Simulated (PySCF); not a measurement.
C4H12AlNSi at 2 levels of theory: results, times and hardware

C4H12AlNSi (SMILES [SiH3]N[CH]1CC[CH2][AlH]1) has 19 atoms, and is taken here as neutral and with spin multiplicity 1. A TDDFT calculation at the PBE0/def2-SVPD level (244 basis functions) needed 37 s in PySCF, on 1 thread of an Arm Neoverse V2.

Neighbour distances include: Si–N 1.70 Å, Al–C 2.00 to 2.03 Å, C–N 1.46 Å, C–C 1.53 to 1.55 Å. TDDFT calculation with polarisability, run with PySCF 2.14.0 (with in-house routines). Settings: def2-SVPD (244 functions); density fitting. PBE0 (6 singlets and 2 triplets) took 37 s on 1 thread of an Arm Neoverse V2. Result: lowest singlet excitation 4.10 eV, HOMO–LUMO gap 5.35 eV.

Neighbour distances include: Si–N 1.70 Å, Al–C 2.00 to 2.03 Å, C–N 1.46 Å, C–C 1.53 to 1.55 Å. TDDFT calculation with polarisability, run with PySCF 2.14.0 (with in-house routines). Settings: 6-31G (95 functions); density fitting. LDA (3 singlets) took 16 s on 1 thread of an Arm Neoverse V1. Result: lowest singlet excitation 2.87 eV, HOMO–LUMO gap 2.81 eV.

Times are wall-clock times, each measured once on a host shared with other jobs, which makes it rough. Results belong to these settings; their convergence is not shown here.
